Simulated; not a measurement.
# The cost of calculations on NaSi64

The system is a supercell of composition NaSi64. A run at the HSE06 level (65 atoms, 1×1×1 shifted k mesh) finished in 21 s, on one NVIDIA GB200 GPU and 8 threads of an Arm Neoverse V2. Every run below took under a minute.

Cell: 65 atoms, edges of 10.866 Å, angles of 90°, 19.74 Å³ per atom. Single point with forces, populations and analysis of states, computed with an electronic-structure code. Settings: plane waves to 420 eV with PAW; a 1×1×1 shifted k mesh; spin-polarised; symmetry off. HSE06 took 21 s on one NVIDIA GB200 GPU and 8 threads of an Arm Neoverse V2. Result: largest force 0.112 eV/Å.

At one k point in this cell, the results of HSE06 may be off.

Starting cell: 65 atoms, edges of 10.866 Å, angles of 90°, 19.74 Å³ per atom. Its atoms' positions may differ from those above. Relaxation of the atoms, run with an electronic-structure code. Further output: populations. Settings: plane waves to 420 eV with PAW; a 1×1×1 shifted k mesh; spin-polarised; symmetry off. PBEsol took 4.2 s on one NVIDIA GB200 GPU and 8 threads of an Arm Neoverse V2. Result: no gap, net moment 0.97 μB.

The HSE06 run was launched with `dft run in.yaml --threads 8 --pin off --max-ram 118750MiB --runs-dir r --events-out ev --progress --plain --backend cuda --devices 0, --max-vram 170GiB`.

Each time is the wall time of a single run on a shared host, where other jobs can slow it. Other jobs may have used the GPU too. The times of the program are those of a development build of December 2026. With spin, its times can include a search for a lower state. The 1×1×1 mesh is coarse, and a denser one would cost more. Results belong to these settings; their convergence is not shown here.
